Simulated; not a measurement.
# What LDA and CCSD(T) cost for BSi2H7SO

BSi2H7SO (SMILES [SiH3]O[SiH2]BS) has 12 atoms, and is taken here as neutral and with spin multiplicity 1. A run at the CCSD(T)/def2-TZVPP level (286 basis functions) took 3.3 min, on 4 threads of an Arm Neoverse V1.

Neighbour distances include: Si–O 1.64 to 1.65 Å, B–S 1.76 Å, B–Si 2.00 Å, S–H 1.35 Å. Single points, run with an electronic-structure code. Hardware for each run: 4 threads of an Arm Neoverse V1.

| Method | Basis | Energy (hartree) | Correlation energy (hartree) | HOMO–LUMO gap (eV) | Dipole (D) | Wall time | Notes |
| --- | --- | --- | --- | --- | --- | --- | --- |
| LDA | def2-TZVPP (286 functions) | −1077.05778 | – | 3.98 | – | 1.6 s |  |
| revPBE-D4 | def2-TZVPP (286 functions) | −1081.42182 | – | 4.16 | – | 2.6 s |  |
| B97M-V | def2-TZVPP (286 functions) | −1081.37017 | – | 4.66 | – | 12 s |  |
| r²SCAN-D4 | def2-TZVPP (286 functions) | −1081.49416 | – | 4.61 | 0.59 | 6.5 s | also forces |
| HSE06-D4 | def2-TZVPP (286 functions) | −1081.10244 | – | 5.46 | – | 4.9 s |  |
| PBE0-D4 | def2-TZVPP (286 functions) | −1081.12951 | – | 6.24 | – | 4.4 s |  |
| r²SCANh-D4 | def2-TZVPP (286 functions) | −1081.48494 | – | 5.38 | – | 7.5 s |  |
| B2PLYP | def2-TZVPP (286 functions) | −1081.18264 | – | – | – | 8.0 s | 17 frozen orbitals |
| MP2 | def2-QZVPP (534 functions) | −1080.05913 | −0.81886 | – | – | 28 s | 17 frozen orbitals |
| RPA@PBE | def2-TZVPP (286 functions) | −1080.47864 | −1.34608 | – | – | 6.5 s | 17 frozen orbitals |
| CCSD(T) | def2-TZVPP (286 functions) | −1080.06323 | −0.85778 | – | – | 3.3 min | 17 frozen orbitals |

With matching settings and hardware, B2PLYP/def2-TZVPP took about 4.9 times as long as LDA/def2-TZVPP, RPA@PBE/def2-TZVPP about 3.9 times and CCSD(T)/def2-TZVPP about 120 times. No ratio to LDA/def2-TZVPP is drawn for r²SCAN-D4/def2-TZVPP or MP2/def2-QZVPP, since the runs differ in settings.

The CCSD(T)/def2-TZVPP run was launched with `dft run in.yaml --threads 4 --pin off --events-out ev --progress --plain --max-ram 10444MiB`.

Each time is the wall time of a single run on a shared host, where other jobs can slow it. The program was a development build of December 2026, and later builds may differ in speed. Unless noted, its times include a search for a lower state from other starts. The results hold for the settings shown, and need not be converged.
